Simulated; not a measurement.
# BSnSiO: results and run times by method

BSnSiO (SMILES O=B[Si]#[Sn]) has 4 atoms, and is taken here as neutral and with spin multiplicity 2. A run at the r²SCAN-D4/def2-SVP level (72 basis functions) needed 14 s, on 1 thread of an Intel Xeon 6975P-C (Granite Rapids). Every run below took under a minute.

Neighbour distances: Sn–Si 2.35 Å, B–Si 1.91 Å, B–O 1.20 Å. Single points, run with an electronic-structure code. Settings: unrestricted. Each run used 1 thread of an Intel Xeon 6975P-C (Granite Rapids).

| Method | Basis | Energy (hartree) | Wall time | Notes |
| --- | --- | --- | --- | --- |
| r²SCAN-D4 | def2-SVP (72 functions) | −603.68957 | 14 s | no search from other starts; core potential |
| HF | STO-3G (46 functions) | −6347.05955 | 7.5 s |  |

No cost ratio is given, since the runs differ in settings. ⟨S²⟩ of the unrestricted determinant reaches 1.61, against 0.75 for a pure spin state.

The r²SCAN-D4/def2-SVP run was launched with `dft run input.yaml --threads 1 --pin off --max-ram 2610MiB --events-out events.jsonl --progress --plain --runs-dir runs`.

Each time is the wall time of a single run on a host shared with other jobs, which makes it rough. The times of the program are those of a development build of December 2026. Unless noted, its times include a search for a lower state from other starts. The results hold for the settings shown, and need not be converged.
